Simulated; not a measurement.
# Zr3SnO8: results and run times by method

The system is a periodic cell of composition Zr3SnO8. A run at the HSE06 level (12 atoms, 4×4×4 k mesh) finished in 95 s, on 8 threads of an Intel Xeon Platinum 8259CL (Cascade Lake). Every run below took under five minutes.

Cell: 12 atoms, space group P1, edges of 5.148, 5.123 and 5.394 Å, angles of 90.4°, 97.4° and 91.8°, 11.75 Å³ per atom. Single points with forces and stress, run with an electronic-structure code. Settings: no spin polarisation.

| Method | Basis | k mesh | Gap (eV) | Pressure (GPa) | Largest force (eV/Å) | Wall time | Hardware |
| --- | --- | --- | --- | --- | --- | --- | --- |
| PBEsol | PAW (an earlier set), 420 eV | 4×4×4 | 3.34 | 0.0 | 0.001 | 9.4 s | 3 threads, Intel Xeon at 2.3 GHz |
| r²SCAN | PAW (an earlier set), 500 eV | 6×6×6 | 3.98 | 1.9 | 0.299 | 15 s | 8 threads, Intel Xeon 6975P-C (Granite Rapids) |
| HSE06 | PAW (an earlier set), 420 eV | 4×4×4 | 5.03 | −0.3 | 0.270 | 95 s | 8 threads, Intel Xeon Platinum 8259CL (Cascade Lake) |

No ratio to PBEsol is drawn for r²SCAN or HSE06, since the runs differ in hardware and settings. The gap is 1.69 eV wider with HSE06 than with PBEsol.

Starting cell: 12 atoms, space group P1, edges of 5.125, 5.182 and 5.308 Å, angles of 90°, 99.6° and 90°, 11.58 Å³ per atom. Relaxations of cell and atoms, run with an electronic-structure code. Settings: a 6×6×6 k mesh; no spin polarisation. Each run used 8 threads of an Intel Xeon 6975P-C (Granite Rapids).

| Method | Basis | Relaxed volume (Å³/atom) | Gap (eV) | Wall time | Notes |
| --- | --- | --- | --- | --- | --- |
| PBEsol | PAW (an earlier set), 420 eV | 11.75 | 3.34 | 1.9 min | also fields on a grid |
| r²SCAN | PAW (an earlier set), 500 eV | 11.85 | 4.08 | 2.4 min |  |

No cost ratio is given, since the runs differ in settings.

The HSE06 run was launched with `dft run input.yaml --threads 8 --pin off --max-ram 22528MiB --backend cpu --events-out ev --progress --plain --runs-dir out`.

Each time is the wall time of a single run on a host shared with other jobs, which makes it rough. The program was a development build of December 2026, and later builds may differ in speed. Gaps are read on the k mesh, which can miss the band edges. The results hold for the settings shown, and need not be converged.
